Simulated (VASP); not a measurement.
# Timings for BeCo2: LDA and r²SCAN

The system is a crystal of composition BeCo2. A run at the r²SCAN level (6 atoms, 6×4×4 k mesh) needed 2.3 min in VASP, with 1 MPI rank on an Intel Xeon Platinum 8488C (Sapphire Rapids). Every run below took under five minutes.

Cell: 6 atoms, space group Pnnm, edges of 2.903, 4.456 and 4.380 Å, angles of 90°, 9.44 Å³ per atom. Single points with forces and stress, run with VASP 6.6.1. Settings: plane waves to 520 eV with PAW (Be, Co); a 6×4×4 k mesh; no spin polarisation. Each one ran with 1 MPI rank on an Intel Xeon Platinum 8488C (Sapphire Rapids).

| Method | Gap (eV) | Pressure (GPa) | Largest force (eV/Å) | Wall time | Notes |
| --- | --- | --- | --- | --- | --- |
| LDA | none | 10.5 | 1.366 | 43 s | also fields on a grid |
| r²SCAN | none | 19.2 | 1.465 | 2.3 min |  |

No ratio is drawn from the two times, since the runs differ in settings. The forces show that the atoms are well away from equilibrium. The time of r²SCAN includes a first step with PBE, which took 36 s.

Each step of the r²SCAN run was launched with `mpirun -np 1 vasp_std > vasp.out`.

Each time is the wall time of a single run on a host shared with other jobs, which makes it rough. The results hold for the settings shown, and need not be converged.
